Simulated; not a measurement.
What PBE and CCSD(T) cost for CH6FGeNSi

CH6FGeNSi (SMILES [F][GeH2][N]=C[SiH3]) has 11 atoms, and is taken here as neutral and with spin multiplicity 1. A run at the CCSD(T)/def2-TZVPP level (267 basis functions) finished in 6.5 min, on 4 threads of an Arm Neoverse V1. Every run below took under ten minutes.

Neighbour distances include: Ge–F 1.75 Å, Ge–N 1.85 Å, Si–C 1.90 Å, C–N 1.27 Å. Single points, computed with an electronic-structure code. Each run used 4 threads of an Arm Neoverse V1.

Method     Basis                       Energy (hartree)  Correlation energy (hartree)  HOMO–LUMO gap (eV)  Dipole (D)  Wall time  Notes
PBE-D4     def2-TZVPP (267 functions)  −2562.22639       –                             3.29                0.68        3.5 s      also forces
r²SCAN-D4  def2-TZVPP (267 functions)  −2562.77322       –                             3.70                0.71        7.5 s      also forces
PBE0-D4    def2-TZVPP (267 functions)  −2562.31375       –                             5.67                –           4.7 s
ωB97M-V    def2-TZVPP (267 functions)  −2562.69621       –                             10.13               0.70        18 s       also forces
ωB97X-V    def2-TZVPP (267 functions)  −2562.60662       –                             10.33               –           12 s
B2PLYP     def2-TZVPP (267 functions)  −2562.28477       –                             –                   –           9.0 s      17 frozen orbitals
MP2        def2-QZVPP (510 functions)  −2561.02685       −1.30816                      –                   –           34 s       17 frozen orbitals
CCSD(T)    def2-TZVPP (267 functions)  −2560.72047       −1.06241                      –                   –           6.5 min    17 frozen orbitals

On like hardware and at like settings, r²SCAN-D4/def2-TZVPP took about 2.1 times as long as PBE-D4/def2-TZVPP, and ωB97M-V/def2-TZVPP about 5.0 times. No ratio to PBE-D4/def2-TZVPP is drawn for the other higher levels, since the runs differ in settings.

Neighbour distances at the start include: Ge–F 1.77 Å, Ge–N 1.87 Å, Si–C 1.91 Å, C–N 1.28 Å. Geometry optimisations, run with an electronic-structure code.

Method     Basis                      Energy (hartree)  Dipole (D)  Wall time  Hardware
PBE-D4     def2-SVP (122 functions)   −2561.62558       0.59        2.2 min    1 thread, Intel Xeon at 2.5 GHz (Skylake/Cascade Lake)
r²SCAN-D4  def2-SVP (122 functions)   −2562.17341       0.62        3.8 min    1 thread, Intel Xeon at 2.5 GHz (Skylake/Cascade Lake)
PBE0-D4    def2-TZVP (214 functions)  −2562.31246       0.73        77 s       4 threads, Arm Neoverse V1

No ratio to PBE-D4/def2-SVP is drawn for r²SCAN-D4/def2-SVP or PBE0-D4/def2-TZVP, because of different hardware or settings or possibly different numbers of steps.

The CCSD(T)/def2-TZVPP run was launched with:
    dft run in.yaml --threads 4 --pin off --events-out ev --progress --plain --max-ram 10444MiB

Each time is the wall time of a single run on a host shared with other jobs, which makes it rough. The times of the program are those of a development build of December 2026. Unless noted, its times include a search for a lower state from other starts. Results belong to these settings; their convergence is not shown here.
